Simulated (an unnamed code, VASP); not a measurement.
# The cost of calculations on NpSe2

The system is a crystal of composition NpSe2. A run at the HSE06 level (3 atoms, 6×6×4 k mesh) needed 1.9 h in VASP, with 4 MPI ranks on an Intel Xeon 6975P-C (Granite Rapids).

Cell: 3 atoms, space group P-3m1, edges of 4.130, 4.130 and 6.752 Å, angles of 90°, 90° and 120°, 33.24 Å³ per atom. Single point with forces, stress and populations, computed with VASP 6.6.1. Settings: plane waves to 450 eV with PAW (Np, Se); a 6×6×4 k mesh; spin-polarised. HSE06 took 1.9 h with 4 MPI ranks on an Intel Xeon 6975P-C (Granite Rapids). Result: no gap, pressure −0.8 GPa, largest force 0.152 eV/Å, net moment 3.00 μB.

The time of HSE06 includes a first step with PBE, which took 50 s.

Another cell: 3 atoms, space group P-3m1, edges of 4.315, 4.315 and 6.900 Å, angles of 90°, 90° and 120°, 37.08 Å³ per atom. Single point with forces, stress and populations, run with the unnamed code. Settings: plane waves to 420 eV with PAW; an 8×8×4 k mesh; no spin polarisation; PBE+U (U = 4 eV on Np). Result: no gap, pressure −1.1 GPa, largest force 0.111 eV/Å.

Each step of the HSE06 run was launched with `mpirun -np 4 vasp_std > vasp.out`.

Each time is the wall time of a single run on a shared host, where other jobs can slow it. The unnamed code was a development build of December 2026. Some runs may not have reached the lowest state. The results hold for the settings shown, and need not be converged.
